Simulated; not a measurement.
# Timings for CH7FSiSn: PBE, CCSD(T) and more

CH7FSiSn (SMILES FC[SiH2][SnH3]) has 11 atoms, and is taken here as neutral and with spin multiplicity 1. A run at the CCSD(T)/def2-TZVPP level (252 basis functions) needed 2.7 min, on 4 threads of an Arm Neoverse V2. Every run below took under five minutes.

Neighbour distances include: Sn–Si 2.56 Å, Si–C 1.90 Å, C–F 1.39 Å, Sn–H 1.70 to 1.71 Å. Single points, computed with an electronic-structure code. Settings: core potential. Each run used 4 threads of an Arm Neoverse V2.

| Method | Basis | Energy (hartree) | Correlation energy (hartree) | HOMO–LUMO gap (eV) | Dipole (D) | Wall time | Notes |
| --- | --- | --- | --- | --- | --- | --- | --- |
| PBE-D4 | def2-TZVPP (252 functions) | −645.68255 | – | 5.91 | 1.49 | 2.0 s | also forces |
| r²SCAN-D4 | def2-TZVPP (252 functions) | −645.97630 | – | 6.46 | 1.56 | 3.7 s | also forces |
| B3LYP-D4 | def2-TZVPP (252 functions) | −646.10661 | – | 7.36 | 1.64 | 3.9 s | also forces |
| PBE0-D4 | def2-TZVPP (252 functions) | −645.73191 | – | 7.77 | – | 2.5 s |  |
| ωB97X-V | def2-TZVPP (252 functions) | −645.88322 | – | 11.86 | – | 7.0 s |  |
| B2PLYP | def2-TZVPP (252 functions) | −645.55964 | – | – | – | 4.2 s | 11 frozen orbitals |
| MP2 | def2-QZVPP (476 functions) | −644.86380 | −1.14255 | – | – | 16 s | 11 frozen orbitals |
| CCSD(T) | def2-TZVPP (252 functions) | −644.65985 | −0.95552 | – | – | 2.7 min | 11 frozen orbitals |

At the same numerical settings on the same kind of machine, r²SCAN-D4/def2-TZVPP took about 1.8 times as long as PBE-D4/def2-TZVPP, and B3LYP-D4/def2-TZVPP about 1.9 times. No ratio to PBE-D4/def2-TZVPP is drawn for the other higher levels, since the runs differ in settings.

The CCSD(T)/def2-TZVPP run was launched with `dft run in.yaml --threads 4 --pin off --events-out ev --progress --plain --max-ram 10444MiB`.

Each time is the wall time of a single run on a shared host, where other jobs can slow it. The times of the program are those of a development build of December 2026. Unless noted, its times include a search for a lower state from other starts. Results belong to these settings; their convergence is not shown here.
